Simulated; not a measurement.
# How long does CCSD(T) take for CHSi3?

CHSi3 (SMILES [Si]1C2[Si]=[Si]12) has 5 atoms, and is taken here as neutral and with spin multiplicity 2. A run at the CCSD(T)/def2-SVP level (73 basis functions) took 9.3 s, on 1 thread of an Arm Neoverse V1. Every run below took under a minute.

Neighbour distances: Si–Si 2.32 Å, Si–C 1.86 to 2.07 Å, C–H 1.11 Å. Single points, run with an electronic-structure code. Settings: unrestricted. Each run used 1 thread of an Arm Neoverse V1.

| Method | Basis | Energy (hartree) | Correlation energy (hartree) | Dipole (D) | Wall time | Notes |
| --- | --- | --- | --- | --- | --- | --- |
| PBE0 | def2-TZVPD (175 functions) | −906.69610 | – | 0.88 | 21 s | also forces |
| MP2 | def2-TZVPP (171 functions) | −905.60447 | −0.45122 | – | 22 s | 16 frozen orbitals |
| CCSD(T) | def2-SVP (73 functions) | −905.23769 | −0.42932 | – | 9.3 s | 16 frozen orbitals |

No ratio to PBE0/def2-TZVPD is drawn for MP2/def2-TZVPP or CCSD(T)/def2-SVP, since the runs differ in settings. ⟨S²⟩ of the unrestricted determinant reaches 0.90, against 0.75 for a pure spin state.

The CCSD(T)/def2-SVP run was launched with `dft run input.yaml --threads 1 --pin off --max-ram 2610MiB --events-out events.jsonl --progress --plain --runs-dir runs`.

Each time is the wall time of a single run on a shared host, where other jobs can slow it. The times of the program are those of a development build of December 2026. Unless noted, its times include a search for a lower state from other starts. The results hold for the settings shown, and need not be converged.
